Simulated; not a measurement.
# How long does CCSD(T) take for C4H9FOS?

C4H9FOS (SMILES CCS(=O)C(C)F) has 16 atoms, and is taken here as neutral and with spin multiplicity 1. A run at the CCSD(T)/def2-SVP level (147 basis functions) finished in 32 s, on 4 threads of an Arm Neoverse V2. Every run below took under a minute.

Neighbour distances include: S–O 1.51 Å, C–S 1.82 to 1.86 Å, C–F 1.37 Å, C–C 1.50 to 1.51 Å. Single points, computed with an electronic-structure code. Each one ran with 4 threads of an Arm Neoverse V2.

| Method | Basis | Energy (hartree) | Correlation energy (hartree) | Wall time | Notes |
| --- | --- | --- | --- | --- | --- |
| MP2 | def2-TZVPP (354 functions) | −730.01520 | −1.36834 | 8.4 s | 11 frozen orbitals |
| CCSD(T) | def2-SVP (147 functions) | −729.26745 | −1.17920 | 32 s | 11 frozen orbitals |

No cost ratio is given, since the runs differ in settings.

Another geometry was used too. Neighbour distances include: S–O 1.46 Å, C–S 1.86 to 1.89 Å, C–F 1.37 Å, C–C 1.51 Å. Single point, run with an electronic-structure code. Settings: def2-SVP (147 functions); no search from other starts. r²SCAN-D4 took 1.8 s on 4 threads of an Arm Neoverse V2. Result: energy −730.46660 hartree.

The CCSD(T)/def2-SVP run was launched with `dft run input.yaml --threads 4 --pin off --max-ram 7830MiB --events-out events.jsonl --progress --plain --runs-dir runs`.

Times are wall-clock times, each measured once on a host shared with other jobs, which makes it rough. The times of the program are those of a development build of December 2026. Unless noted, its times include a search for a lower state from other starts. Results belong to these settings; their convergence is not shown here.
